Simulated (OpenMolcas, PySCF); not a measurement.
# How long does CISD take for C2H2ClN?

C2H2ClN (SMILES ClC1=CN1) has 6 atoms, and is taken here as neutral and with spin multiplicity 1. A run at the CISD/ANO-L-VDZP level (70 basis functions) needed 12 s in OpenMolcas, on 1 thread of an Arm Neoverse V2.

Neighbour distances include: C–Cl 1.66 Å, C–N 1.46 to 1.54 Å, C–C 1.27 Å, N–H 1.02 Å. Single points, run with OpenMolcas 26.06. Each run used 1 thread of an Arm Neoverse V2.

| Method | Basis | Energy (hartree) | Correlation energy (hartree) | HOMO–LUMO gap (eV) | Dipole (D) | Wall time | Notes |
| --- | --- | --- | --- | --- | --- | --- | --- |
| PBE | def2-TZVP (142 functions) | −591.94781 | – | 3.59 | 1.69 | 77 s | also forces |
| TPSS | 3-21G (44 functions) | −589.27944 | – | 3.62 | 2.00 | 14 s | also forces |
| HF | def2-SVP (70 functions) | −590.44192 | – | 13.07 | 2.02 | 4.2 s | also forces |
| B3LYP | 6-31G* (68 functions) | −592.21248 | – | 5.62 | 1.90 | 20 s | Cartesian functions; also forces |
| PBE0 | def2-SVP (70 functions) | −591.67293 | – | 5.96 | 1.81 | 17 s | also forces |
| MP2 | STO-3G (26 functions) | −584.29561 | −0.18998 | – | – | 1.4 s | 8 frozen orbitals |
| CISD | ANO-L-VDZP (70 functions) | −591.24718 | −0.50254 | – | – | 12 s | 8 frozen orbitals |
| CCSD | 3-21G (44 functions) | −588.07188 | −0.36025 | – | – | 3.3 s | 8 frozen orbitals; RICD fitting |

On like hardware and at like settings, PBE0/def2-SVP took about 4.0 times as long as HF/def2-SVP. No ratio to HF/def2-SVP is drawn for the other higher levels, since the runs differ in settings.

The geometry is the same as above. Single point, computed with PySCF 2.14.0. Settings: def2-TZVP (142 functions), B2PLYP (8 frozen orbitals). Result: energy −592.04633 hartree.

The CISD/ANO-L-VDZP run was launched with `pymolcas test.inp > test.log`.

Times are wall-clock times, each measured once on a host shared with other jobs, which makes it rough. The results hold for the settings shown, and need not be converged.
